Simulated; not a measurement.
# The cost of calculations on HfTiO4

The system is a crystal of composition HfTiO4. A run at the HSE06 level (6 atoms, 6×6×6 k mesh) took 84 s, on one NVIDIA H100 GPU and 2 threads of an AMD EPYC 7R13 (Zen 3). Every run below took under five minutes.

Cell: 6 atoms, space group I-4m2, edges of 5.742 Å, angles of 140.4°, 140.4° and 57.2°, 12.70 Å³ per atom. Single points with forces, stress and bands on a path, run with an electronic-structure code. Settings: no spin polarisation.

| Method | Basis | k mesh | Gap (eV) | Pressure (GPa) | Largest force (eV/Å) | Wall time | Hardware | Notes |
| --- | --- | --- | --- | --- | --- | --- | --- | --- |
| PBE | PAW, 420 eV | 10×10×10 | 2.27 | 4.5 | 0.101 | 15 s | 2 threads, AMD EPYC 7R13 (Zen 3) |  |
| r²SCAN | PAW, 500 eV | 10×10×10 | 2.63 | 0.0 | 0.001 | 28 s | 2 threads, AMD EPYC 7R13 (Zen 3) |  |
| HSE06 | PAW, 420 eV | 6×6×6 | 3.77 | −1.0 | 0.235 | 84 s | 1 × NVIDIA H100 + 2 threads, AMD EPYC 7R13 (Zen 3) |  |
| PBE0 | PAW, 420 eV | 6×6×6 | 4.52 | −1.1 | 0.242 | 82 s | 1 × NVIDIA H100 + 2 threads, AMD EPYC 7R13 (Zen 3) | also fields on a grid |

No ratio to PBE is drawn for r²SCAN, HSE06 or PBE0, since the runs differ in hardware or settings.

Starting cell: 6 atoms, space group I-4m2, edges of 5.794 Å, angles of 140.5°, 140.5° and 57.1°, 13.00 Å³ per atom. Relaxations of cell and atoms, run with an electronic-structure code. Settings: an 8×8×8 k mesh; no spin polarisation. Each run used 2 threads of an AMD EPYC 7R13 (Zen 3).

| Method | Basis | Relaxed volume (Å³/atom) | Gap (eV) | Wall time |
| --- | --- | --- | --- | --- |
| PBEsol | PAW, 420 eV | 12.62 | 2.26 | 41 s |
| r²SCAN | PAW, 500 eV | 12.70 | 2.63 | 56 s |

No cost ratio is given, since the runs differ in settings.

The r²SCAN (relaxation) run was launched with `dft run input.yaml --threads 2 --pin off --max-ram 29491MiB --backend cpu --events-out ev --progress --plain --runs-dir out`.

Times are wall-clock times, each measured once on a host shared with other jobs, which makes it rough. Other jobs may have used the GPU too. The program was a development build of December 2026, and later builds may differ in speed. Gaps are read on the k mesh, which can miss the band edges. The results hold for the settings shown, and need not be converged.
